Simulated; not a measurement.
# The cost of calculations on C3H4Ga

C3H4Ga (SMILES [CH2][C](=C)[Ga]) has 8 atoms, and is taken here as neutral and with spin multiplicity 2. A run at the CCSD(T)/def2-SVP level (94 basis functions) finished in 44 s, on 2 threads of an Intel Xeon at 2.5 GHz (Skylake/Cascade Lake). Every run below took under a minute.

Neighbour distances: Ga–C 2.07 Å, C–C 1.39 Å, C–H 1.10 Å. Single points, computed with an electronic-structure code. Settings: unrestricted. Each run used 2 threads of an Intel Xeon at 2.5 GHz (Skylake/Cascade Lake).

| Method | Basis | Energy (hartree) | Correlation energy (hartree) | Wall time | Notes |
| --- | --- | --- | --- | --- | --- |
| MP2 | def2-TZVPP (197 functions) | −2039.80675 | −0.64602 | 58 s | 12 frozen orbitals |
| CCSD(T) | def2-SVP (94 functions) | −2039.40122 | −0.61595 | 44 s | 12 frozen orbitals |

No cost ratio is given, since the runs differ in settings. ⟨S²⟩ of the unrestricted determinant reaches 0.97, against 0.75 for a pure spin state.

Another geometry was used too. Neighbour distances: Ga–C 2.15 Å, C–C 1.37 to 1.38 Å, C–H 1.08 to 1.09 Å. Single point, run with an electronic-structure code. Settings: def2-SVP (94 functions); unrestricted; no search from other starts. r²SCAN-D4 took 6.3 s on 2 threads of an Intel Xeon at 2.5 GHz (Skylake/Cascade Lake). Result: energy −2041.07029 hartree.

The CCSD(T)/def2-SVP run was launched with `dft run input.yaml --threads 2 --pin off --max-ram 4350MiB --events-out events.jsonl --progress --plain --runs-dir runs`.

Each time is the wall time of a single run on a shared host, where other jobs can slow it. The times of the program are those of a development build of December 2026. Unless noted, its times include a search for a lower state from other starts. The results hold for the settings shown, and need not be converged.
